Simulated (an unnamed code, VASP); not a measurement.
# Ti7SnO16 at 2 levels of theory: results, times and hardware

The system is a periodic cell of composition Ti7SnO16. A run at the r²SCAN level (72 atoms, 1×1×1 shifted k mesh) needed 6.1 s in the unnamed code, on one NVIDIA GB300 GPU and 8 threads of an Arm Neoverse V2.

Cell: 72 atoms, space group P1, edges of 9.250, 9.245 and 8.925 Å, angles of 90°, 10.60 Å³ per atom. Single point with forces, populations and analysis of states, computed with the unnamed code. Settings: plane waves to 500 eV with PAW; a 1×1×1 shifted k mesh; no spin polarisation; symmetry off. r²SCAN took 6.1 s on one NVIDIA GB300 GPU and 8 threads of an Arm Neoverse V2. Result: gap 2.67 eV, largest force 0.216 eV/Å.

Another cell: 72 atoms, space group P1, edges of 9.225, 9.225 and 8.915 Å, angles of 90°, 10.54 Å³ per atom. Single point with forces and stress, computed with VASP 6.6.1. Settings: plane waves to 600 eV with PAW (O, Sn_d, Ti_sv); a 1×1×1 shifted k mesh; no spin polarisation; symmetry off; PBEsol, with 4 MPI ranks on an Intel Xeon Platinum 8259CL (Cascade Lake). Result: gap 2.04 eV, pressure 2.0 GPa, largest force 2.821 eV/Å.

The forces show that the atoms are well away from equilibrium.

The r²SCAN run was launched with `dft run in.yaml --threads 8 --pin off --max-ram 118750MiB --runs-dir r --events-out ev --progress --plain --backend cuda --devices 0,`.

Each time is the wall time of a single run on a shared host, where other jobs can slow it. Other jobs may have used the GPU too. The unnamed code was a development build of December 2026, and later builds may differ in speed. Gaps are read on the k mesh, which can miss the band edges. The 1×1×1 mesh is coarse, and a denser one would cost more. The results hold for the settings shown, and need not be converged.
